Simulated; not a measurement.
# GaN: results and run times by method

The system is a periodic cell of composition GaN. A run at the HSE06 level (216 atoms, 1×1×1 shifted k mesh) needed 11 min, on one NVIDIA GB300 GPU and 8 threads of an Arm Neoverse V2.

Cell: 216 atoms, space group F-43m, edges of 13.494 Å, angles of 90°, 11.38 Å³ per atom. Single points with forces, populations and analysis of states, computed with an electronic-structure code. Settings: a 1×1×1 shifted k mesh; no spin polarisation; symmetry off. Each one ran with one NVIDIA GB300 GPU and 8 threads of an Arm Neoverse V2.

| Method | Basis | Gap (eV) | Wall time | Notes |
| --- | --- | --- | --- | --- |
| PBEsol | PAW, 420 eV | 2.44 | 1.9 min | also stress |
| r²SCAN | PAW, 500 eV | 2.89 | 2.3 min |  |
| HSE06 | PAW, 420 eV | 3.71 | 11 min |  |

No ratio to PBEsol is drawn for r²SCAN or HSE06, since the runs differ in settings. From PBEsol to HSE06 the gap goes from 2.44 to 3.71 eV.

Times are wall-clock times, each measured once on a host shared with other jobs, which makes it rough. Other jobs may have used the GPU too. The times of the program are those of a development build of December 2026. Gaps are read on the k mesh, which can miss the band edges. Results belong to these settings; their convergence is not shown here.
